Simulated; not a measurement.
SnSi2H3OBr at 2 levels of theory: results, times and hardware

SnSi2H3OBr has 8 atoms, and is taken here as neutral and with spin multiplicity 1. A run at the r²SCAN-D4/def2-SVP level (123 basis functions) needed 2.7 s, on 2 threads of an Intel Xeon Platinum 8259CL (Cascade Lake).

Neighbour distances include: Sn–Br 2.57 Å, Sn–Si 2.64 Å, Sn–O 2.48 Å, Si–O 1.51 Å. Single points, computed with an electronic-structure code. Each run used 2 threads of an Intel Xeon Platinum 8259CL (Cascade Lake).

Method     Basis                     Energy (hartree)  HOMO–LUMO gap (eV)  Wall time  Notes
r²SCAN-D4  def2-SVP (123 functions)  −3443.96127       1.96                2.7 s      no search from other starts; core potential
HF         STO-3G (71 functions)     −9154.80040       –                   1.3 s

No cost ratio is given, since the runs differ in settings.

The r²SCAN-D4/def2-SVP run was launched with:
    dft run input.yaml --threads 2 --pin off --max-ram 4350MiB --events-out events.jsonl --progress --plain --runs-dir runs

Times are wall-clock times, each measured once on a shared host, where other jobs can slow it. The program was a development build of December 2026, and later builds may differ in speed. Unless noted, its times include a search for a lower state from other starts. Results belong to these settings; their convergence is not shown here.
